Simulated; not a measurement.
# Timings for CH7BSeSi: PBE, CCSD(T) and more

CH7BSeSi (SMILES B[Se][SiH2]C) has 11 atoms, and is taken here as neutral and with spin multiplicity 1. A run at the CCSD(T)/def2-TZVPP level (250 basis functions) needed 2.8 min, on 4 threads of an Arm Neoverse V2. Every run below took under five minutes.

Neighbour distances include: Si–Se 2.30 Å, B–Se 1.91 Å, Si–C 1.86 Å, Si–H 1.48 to 1.49 Å. Single points, computed with an electronic-structure code. Each one ran with 4 threads of an Arm Neoverse V2.

| Method | Basis | Energy (hartree) | Correlation energy (hartree) | HOMO–LUMO gap (eV) | Dipole (D) | Wall time | Notes |
| --- | --- | --- | --- | --- | --- | --- | --- |
| PBE-D4 | def2-TZVPP (250 functions) | −2757.67021 | – | 4.17 | 1.63 | 2.8 s | also forces |
| r²SCAN-D4 | def2-TZVPP (250 functions) | −2758.20448 | – | 4.69 | 1.66 | 5.5 s | also forces |
| B3LYP-D4 | def2-TZVPP (250 functions) | −2758.36880 | – | 5.69 | 1.60 | 5.5 s | also forces |
| PBE0-D4 | def2-TZVPP (250 functions) | −2757.79603 | – | 6.10 | – | 3.5 s |  |
| ωB97X-V | def2-TZVPP (250 functions) | −2758.00246 | – | 10.41 | – | 8.5 s |  |
| B2PLYP | def2-TZVPP (250 functions) | −2757.71484 | – | – | – | 6.5 s | 16 frozen orbitals |
| MP2 | def2-QZVPP (483 functions) | −2756.55661 | −1.01402 | – | – | 26 s | 16 frozen orbitals |
| CCSD(T) | def2-TZVPP (250 functions) | −2756.24283 | −0.75950 | – | – | 2.8 min | 16 frozen orbitals |

On like hardware and at like settings, r²SCAN-D4/def2-TZVPP took about 2.0 times as long as PBE-D4/def2-TZVPP, and B3LYP-D4/def2-TZVPP about 2.0 times. No ratio to PBE-D4/def2-TZVPP is drawn for the other higher levels, since the runs differ in settings.

The CCSD(T)/def2-TZVPP run was launched with `dft run in.yaml --threads 4 --pin off --events-out ev --progress --plain --max-ram 10444MiB`.

Times are wall-clock times, each measured once on a host shared with other jobs, which makes it rough. The times of the program are those of a development build of December 2026. Unless noted, its times include a search for a lower state from other starts. The results hold for the settings shown, and need not be converged.
